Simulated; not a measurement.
# What PBE and CCSD(T) cost for Tl6

Tl6 has 6 atoms, and is taken here as neutral and with spin multiplicity 1. A run at the CCSD(T)/def2-SVP level (156 basis functions) finished in 3.3 min, on 4 threads of an Arm Neoverse V1, building on an earlier run. Every run below took under five minutes.

Neighbour distances: Tl–Tl 2.98 to 3.59 Å. Single points, run with an electronic-structure code. Settings: no search from other starts; core potential; started from an earlier run. Each run used 4 threads of an Arm Neoverse V1.

| Method | Basis | Energy (hartree) | Correlation energy (hartree) | HOMO–LUMO gap (eV) | Dipole (D) | Wall time | Notes |
| --- | --- | --- | --- | --- | --- | --- | --- |
| PBE-D4 | def2-TZVP (300 functions) | −1035.50603 | – | 0.64 | 1.92 | 8.5 s | also forces |
| r²SCAN-D4 | def2-TZVP (300 functions) | −1035.73950 | – | 0.75 | – | 16 s |  |
| B3LYP-D4 | def2-TZVP (300 functions) | −1035.65879 | – | 1.37 | – | 17 s |  |
| HSE06-D4 | def2-TZVP (300 functions) | −1035.25967 | – | 0.92 | – | 16 s |  |
| PBE0-D4 | def2-TZVP (300 functions) | −1035.25800 | – | 1.58 | – | 18 s |  |
| MP2 | def2-TZVP (300 functions) | −1031.48162 | −2.32929 | – | – | 31 s | 24 frozen orbitals |
| CCSD(T) | def2-SVP (156 functions) | −1029.72803 | −0.58980 | – | – | 3.3 min | 24 frozen orbitals |

No ratio to PBE-D4/def2-TZVP is drawn for the higher levels, since the runs differ in settings.

The CCSD(T)/def2-SVP run was launched with `dft run in.yaml --threads 4 --pin off --events-out ev --progress --plain --max-ram 4787MiB`.

Each time is the wall time of a single run on a shared host, where other jobs can slow it. The times of the program are those of a development build of December 2026. Results belong to these settings; their convergence is not shown here.
